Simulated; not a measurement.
# Sr3Ti4O11: results and run times by method

The system is a slab of composition Sr3Ti4O11. A run at the HSE06 level (18 atoms, 6×6×1 k mesh) took 3.6 min, on 4 threads of an Arm Neoverse V1.

Cell: 18 atoms, edges of 3.937, 3.937 and 25.810 Å, angles of 90°. Single points with fields on a grid, computed with an electronic-structure code. Settings: plane waves to 420 eV with PAW (an earlier set); no spin polarisation. Each one ran with 4 threads of an Arm Neoverse V1.

| Method | k mesh | Gap (eV) | Wall time | Notes |
| --- | --- | --- | --- | --- |
| PBE | 10×10×1 | 1.08 | 54 s | also forces |
| HSE06 | 6×6×1 | 2.51 | 3.6 min |  |

No cost ratio is given, since the runs differ in settings.

Another structure of this composition, at the start: 18 atoms, edges of 3.898, 3.898 and 25.693 Å, angles of 90°. Relaxation of the atoms, run with an electronic-structure code. Further output: fields on a grid. Settings: plane waves to 500 eV with PAW (an earlier set); an 8×8×1 k mesh; no spin polarisation. r²SCAN+rVV10 took 4.4 min on 4 threads of an AMD EPYC 7R43 (Zen 3). Result: gap 1.41 eV.

The HSE06 run was launched with `dft run input.yaml --threads 4 --pin off --max-ram 10240MiB --backend cpu --events-out ev --progress --plain --runs-dir out`.

Each time is the wall time of a single run on a shared host, where other jobs can slow it. The program was a development build of December 2026, and later builds may differ in speed. Gaps lie between the cell's highest filled and lowest empty level on the k mesh. The results hold for the settings shown, and need not be converged.
